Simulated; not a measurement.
# What PBE and CCSD(T) cost for CH4BClSi

CH4BClSi has 8 atoms, and is taken here as neutral and with spin multiplicity 1. A run at the CCSD(T)/def2-TZVPP level (202 basis functions) needed 43 s, on 2 threads of an Intel Xeon Platinum 8259CL (Cascade Lake).

Neighbour distances include: Si–C 1.74 Å, B–Si 1.89 Å, B–C 1.48 Å, Cl–H 1.28 Å. No bond of normal length joins CH3BSi and HCl, which come within 2.94 Å. Single points, computed with an electronic-structure code. Settings: def2-TZVPP (202 functions). Hardware for each run: 2 threads of an Intel Xeon Platinum 8259CL (Cascade Lake).
- PBE-D4: 2.6 s; energy −814.57907 hartree
- r²SCAN-D4: 4.0 s; energy −814.90781 hartree
- B3LYP-D4: 3.8 s; energy −815.05964 hartree
- PBE0-D4: 3.7 s; energy −814.65107 hartree, HOMO–LUMO gap 5.69 eV
- ωB97M-V: 9.5 s; energy −814.92597 hartree
- CCSD(T) (12 frozen orbitals): 43 s; energy −813.91097 hartree, correlation energy −0.65712 hartree

With matching settings and hardware, r²SCAN-D4 took about 1.5 times as long as PBE-D4, ωB97M-V about 3.7 times and CCSD(T) about 17 times.

The CCSD(T) run was launched with `dft run in.yaml --threads 2 --pin off --events-out ev --progress --plain --max-ram 4352MiB`.

Times are wall-clock times, each measured once on a shared host, where other jobs can slow it. The program was a development build of December 2026, and later builds may differ in speed. Unless noted, its times include a search for a lower state from other starts. The results hold for the settings shown, and need not be converged.
